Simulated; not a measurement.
What r²SCAN and CCSD(T) cost for LiAlSeO

LiAlSeO (SMILES [Li][O][Al+][Se-]) has 4 atoms, and is taken here as neutral and with spin multiplicity 1. A run at the CCSD(T)/def2-TZVPP level (140 basis functions) needed 11 s, on 2 threads of an AMD EPYC 7R43 (Zen 3). Every run below took under a minute.

Neighbour distances: Al–Se 2.14 Å, Al–O 1.64 Å, Li–O 1.64 Å. Single points, computed with an electronic-structure code. Each run used 2 threads of an AMD EPYC 7R43 (Zen 3).

Method   Basis                       Energy (hartree)  Correlation energy (hartree)  HOMO–LUMO gap (eV)  Dipole (D)  Wall time  Notes
PBE0     def2-TZVPD (157 functions)  −2726.41613       –                             4.07                11.44       5.1 s      also forces
CCSD(T)  def2-TZVPP (140 functions)  −2724.90075       −0.63800                      –                   –           11 s       15 frozen orbitals

No cost ratio is given, since the runs differ in settings.

Another geometry was used too. Neighbour distances: Al–Se 2.19 Å, Al–O 1.63 Å, Li–O 1.61 Å. Single point, run with an electronic-structure code. Settings: def2-SVP (73 functions); no search from other starts. r²SCAN-D4 took 1.4 s on 2 threads of an AMD EPYC 7R43 (Zen 3). Result: energy −2726.36331 hartree.

The CCSD(T)/def2-TZVPP run was launched with:
    dft run input.yaml --threads 2 --pin off --max-ram 4350MiB --events-out events.jsonl --progress --plain --runs-dir runs

Times are wall-clock times, each measured once on a host shared with other jobs, which makes it rough. The program was a development build of December 2026, and later builds may differ in speed. Unless noted, its times include a search for a lower state from other starts. Results belong to these settings; their convergence is not shown here.
